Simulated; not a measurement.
# What PBE and r²SCAN cost for CsH

The system is a crystal of composition CsH. A run at the r²SCAN level (4 atoms, 6×6×4 k mesh) finished in 11 s, on 1 thread of an Arm Neoverse V1.

Cell: 4 atoms, space group P6_3/mmc, edges of 5.336, 5.336 and 6.415 Å, angles of 90°, 90° and 120°, 39.54 Å³ per atom. Single points with forces and stress, run with an electronic-structure code. Settings: a 6×6×4 k mesh; no spin polarisation. Each run used 1 thread of an Arm Neoverse V1.

| Method | Basis | Gap (eV) | Pressure (GPa) | Wall time | Notes |
| --- | --- | --- | --- | --- | --- |
| PBE | PAW, 420 eV | 2.98 | 0.0 | 51 s | also bands on a path, DOS, Bader charges, populations and fields on a grid |
| r²SCAN | PAW, 500 eV | 3.22 | −0.1 | 11 s |  |

No cost ratio is given, since the runs differ in settings.

Starting cell: 8 atoms, space group P6_3mc, edges of 4.985, 4.985 and 14.745 Å, angles of 90°, 90° and 120°, 39.67 Å³ per atom. Relaxation of cell and atoms, computed with an electronic-structure code. Settings: plane waves to 500 eV with PAW; a 6×6×2 k mesh; no spin polarisation. r²SCAN+rVV10 took 3.6 min on 4 threads of an Intel Xeon at 2.5 GHz (Skylake/Cascade Lake). Result: relaxed volume 35.57 Å³/atom, gap 2.96 eV.

The r²SCAN run was launched with `dft run input.yaml --threads 1 --pin off --max-ram 2560MiB --backend cpu --events-out ev --progress --plain --runs-dir out`.

Times are wall-clock times, each measured once on a host shared with other jobs, which makes it rough. The program was a development build of December 2026, and later builds may differ in speed. Gaps are read on the k mesh, which can miss the band edges. Results belong to these settings; their convergence is not shown here.
